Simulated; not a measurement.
# The cost of calculations on YbCuSb

The system is a crystal of composition YbCuSb. A relaxation of cell and atoms at the r²SCAN level (6 atoms, 9×9×4 k mesh) finished in 2.8 min, on 8 threads of an Arm Neoverse V1. Every run below took under five minutes.

Starting cell: 6 atoms, space group P6_3mc, edges of 4.522, 4.522 and 7.480 Å, angles of 90°, 90° and 120°, 22.07 Å³ per atom. Relaxations of cell and atoms, computed with an electronic-structure code. Settings: a 9×9×4 k mesh; no spin polarisation. Each one ran with 8 threads of an Arm Neoverse V1.

| Method | Basis | Relaxed volume (Å³/atom) | Gap (eV) | Wall time | Notes |
| --- | --- | --- | --- | --- | --- |
| PBE | PAW, 420 eV | 22.43 | none | 69 s |  |
| PBEsol | PAW, 420 eV | 20.69 | none | 49 s |  |
| r²SCAN | PAW, 500 eV | 22.29 | none | 2.8 min | also fields on a grid |

No ratio to PBE is drawn for r²SCAN, since the runs differ in settings.

The r²SCAN run was launched with `dft run input.yaml --threads 8 --pin off --max-ram 14336MiB --backend cpu --events-out ev --progress --plain --runs-dir out`.

Each time is the wall time of a single run on a shared host, where other jobs can slow it. The times of the program are those of a development build of December 2026. Results belong to these settings; their convergence is not shown here.
